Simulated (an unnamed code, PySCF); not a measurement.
# C4H2F3NS: results and run times by method

C4H2F3NS (SMILES FC(F)(F)c1ccsn1) has 11 atoms, and is taken here as neutral and with spin multiplicity 1. A run at the CCSD(T)/def2-SVP level (140 basis functions) finished in 44 s in the unnamed code, on 4 threads of an Arm Neoverse V1.

Neighbour distances include: N–S 1.62 Å, C–S 1.71 Å, C–F 1.34 Å, C–N 1.31 Å. NMR calculations, run with PySCF 2.14.0 (with in-house routines). Settings: density fitting. Hardware for each run: 1 thread of an Arm Neoverse V1.

| Method | Basis | Mean C shielding (ppm) | Mean H shielding (ppm) | HOMO–LUMO gap (eV) | Notes |
| --- | --- | --- | --- | --- | --- |
| HCTH407 | pcSseg-1 (170 functions) | 43.8 | 23.64 | 4.78 |  |
| PBE | IGLO-II (223 functions) | 41.4 | 24.12 | 4.73 |  |
| PBE0 | pcSseg-1 (170 functions) | 41.7 | 23.49 | 6.71 | also field gradients and fields on a grid |
| X3LYP | pcSseg-1 (170 functions) | 35.7 | 23.70 | 6.43 |  |

Another geometry was used too. Neighbour distances include: N–S 1.67 Å, C–S 1.72 Å, C–F 1.35 to 1.36 Å, C–N 1.33 Å. Single points, computed with the unnamed code. Each run used 4 threads of an Arm Neoverse V1.

| Method | Basis | Energy (hartree) | Correlation energy (hartree) | Wall time | Notes |
| --- | --- | --- | --- | --- | --- |
| MP2 | def2-TZVPP (318 functions) | −904.87683 | −1.74241 | 11 s | 13 frozen orbitals |
| CCSD(T) | def2-SVP (140 functions) | −903.81856 | −1.43926 | 44 s | 13 frozen orbitals |

No ratio is drawn from the two times, since the runs differ in settings.

Neighbour distances include: N–S 1.62 Å, C–S 1.71 Å, C–F 1.34 Å, C–N 1.31 Å. Single point, computed with the unnamed code. Settings: def2-SVP (140 functions); no search from other starts. r²SCAN-D4 took 2.3 s on 4 threads of an Arm Neoverse V1. Result: energy −905.32163 hartree.

The CCSD(T)/def2-SVP run was launched with `dft run input.yaml --threads 4 --pin off --max-ram 7830MiB --events-out events.jsonl --progress --plain --runs-dir runs`.

Times are wall-clock times, each measured once on a host shared with other jobs, which makes it rough. The unnamed code was a development build of December 2026, and later builds may differ in speed. Unless noted, its times include a search for a lower state from other starts. Results belong to these settings; their convergence is not shown here.
